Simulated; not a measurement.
# CH5GaOTe: results and run times by method

CH5GaOTe (SMILES [H][Te+2]([H])(C)[O+]=[Ga-3]) has 9 atoms, and is taken here as neutral and with spin multiplicity 1. A run at the r²SCAN-D4/def2-SVP level (111 basis functions) finished in 2.0 s, on 2 threads of an Arm Neoverse V2. Every run below took under ten seconds.

Neighbour distances include: Te–O 1.94 Å, C–Te 2.12 Å, Ga–O 1.76 Å, Te–H 1.86 Å. Single points, computed with an electronic-structure code. Each run used 2 threads of an Arm Neoverse V2.
- r²SCAN-D4 (def2-SVP, 111 functions; no search from other starts; core potential): 2.0 s; energy −2308.82661 hartree
- HF (STO-3G, 60 functions): 4.8 s; energy −8561.93005 hartree

No cost ratio is given, since the runs differ in settings.

The r²SCAN-D4/def2-SVP run was launched with `dft run input.yaml --threads 2 --pin off --max-ram 4350MiB --events-out events.jsonl --progress --plain --runs-dir runs`.

Times are wall-clock times, each measured once on a host shared with other jobs, which makes it rough. The program was a development build of December 2026, and later builds may differ in speed. Unless noted, its times include a search for a lower state from other starts. The results hold for the settings shown, and need not be converged.
